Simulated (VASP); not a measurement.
# The cost of calculations on LaRh3C

The system is a crystal of composition LaRh3C. A relaxation of cell and atoms at the r²SCAN level (5 atoms, 6×6×6 k mesh) needed 6.8 min in VASP, with 1 MPI rank on an Intel Xeon Platinum 8488C (Sapphire Rapids).

Starting cell: 5 atoms, space group Pm-3m, edges of 4.267 Å, angles of 90°, 15.54 Å³ per atom. Relaxations of cell and atoms, computed with VASP 6.6.1. Settings: plane waves to 600 eV with PAW (C, La, Rh_pv); no spin polarisation.

| Method | k mesh | Relaxed volume (Å³/atom) | Gap (eV) | Wall time | Hardware |
| --- | --- | --- | --- | --- | --- |
| AM05 | 6×6×6 | 14.69 | none | 3.0 min | 1 MPI rank, Intel Xeon Platinum 8488C (Sapphire Rapids) |
| PBE-D3(BJ) | 6×6×6 | 14.91 | none | 2.6 min | 1 MPI rank, Intel Xeon Platinum 8488C (Sapphire Rapids) |
| r²SCAN | 6×6×6 | 15.19 | none | 6.8 min | 1 MPI rank, Intel Xeon Platinum 8488C (Sapphire Rapids) |
| r²SCAN | 10×10×10 | 15.20 | none | 12 min | 2 MPI ranks, AMD EPYC 9R14 (Zen 4) |

No ratio to PBE-D3(BJ) is drawn for r²SCAN (6×6×6 mesh) or r²SCAN (10×10×10 mesh), because of different hardware or settings or possibly different numbers of steps. The cell relaxes to 15.19 Å³ per atom with r²SCAN (6×6×6 mesh), against 14.91 with PBE-D3(BJ).

The r²SCAN (6×6×6 mesh) run was launched with `mpirun -np 1 vasp_std > vasp.out`.

Times are wall-clock times, each measured once on a shared host, where other jobs can slow it. Results belong to these settings; their convergence is not shown here.
